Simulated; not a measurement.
# In7GaAs8: results and run times by method

The system is a periodic cell of composition In7GaAs8. A run at the HSE06 level (64 atoms, 1×1×1 shifted k mesh) needed 76 s, on one NVIDIA GB300 GPU and 8 threads of an Arm Neoverse V2.

Cell: 64 atoms, edges of 12.066 Å, angles of 90°, 27.45 Å³ per atom. Single point with forces, populations and analysis of states, computed with an electronic-structure code. Settings: plane waves to 420 eV with PAW; a 1×1×1 shifted k mesh; no spin polarisation; symmetry off. HSE06 took 76 s on one NVIDIA GB300 GPU and 8 threads of an Arm Neoverse V2. Result: largest force 0.064 eV/Å.

At one k point in this cell, the results of HSE06 may be off.

Starting cell: 64 atoms, space group P1, edges of 12.072 Å, angles of 90°, 27.49 Å³ per atom. Relaxation of the atoms and part of the cell, run with an electronic-structure code. Further output: populations. Settings: plane waves to 420 eV with PAW; a 1×1×1 shifted k mesh; no spin polarisation; symmetry off. PBEsol took 10 s on one NVIDIA GB300 GPU and 8 threads of an Arm Neoverse V2. Result: relaxed volume 27.45 Å³/atom, gap 1.05 eV.

The HSE06 run was launched with `dft run in.yaml --threads 8 --pin off --max-ram 118750MiB --runs-dir r --events-out ev --progress --plain --backend cuda --devices 0,`.

Each time is the wall time of a single run on a shared host, where other jobs can slow it. Other jobs may have used the GPU too. The times of the program are those of a development build of December 2026. Gaps are read on the k mesh, which can miss the band edges. The results hold for the settings shown, and need not be converged.
